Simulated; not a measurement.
C3H5NO2: results and run times by method

C3H5NO2 (SMILES NC(C=O)=CO) has 11 atoms, and is taken here as neutral and with spin multiplicity 1. A run at the CCSD(T)/def2-SVP level (109 basis functions) needed 24 s, on 2 threads of an Intel Xeon at 2.5 GHz (Skylake/Cascade Lake). Every run below took under a minute.

Neighbour distances include: C–O 1.22 to 1.32 Å, C–N 1.43 Å, C–C 1.36 to 1.45 Å, O–H 0.99 Å. Single points, computed with an electronic-structure code. Hardware for each run: 2 threads of an Intel Xeon at 2.5 GHz (Skylake/Cascade Lake).

Method   Basis                       Energy (hartree)  Correlation energy (hartree)  Wall time  Notes
MP2      def2-TZVPP (256 functions)  −321.94938        −1.15462                      17 s       6 frozen orbitals
CCSD(T)  def2-SVP (109 functions)    −321.41031        −0.99450                      24 s       6 frozen orbitals

No cost ratio is given, since the runs differ in settings.

Another geometry was used too. Neighbour distances include: C–O 1.21 to 1.36 Å, C–N 1.39 Å, C–C 1.35 to 1.46 Å, O–H 0.96 Å. Single point, run with an electronic-structure code. Settings: def2-SVP (109 functions); no search from other starts. r²SCAN-D4 took 4.2 s on 2 threads of an Intel Xeon at 2.5 GHz (Skylake/Cascade Lake). Result: energy −322.08009 hartree, HOMO–LUMO gap 2.90 eV.

The CCSD(T)/def2-SVP run was launched with:
    dft run input.yaml --threads 2 --pin off --max-ram 5220MiB --events-out events.jsonl --progress --plain --runs-dir runs

Times are wall-clock times, each measured once on a host shared with other jobs, which makes it rough. The program was a development build of December 2026, and later builds may differ in speed. Unless noted, its times include a search for a lower state from other starts. The results hold for the settings shown, and need not be converged.
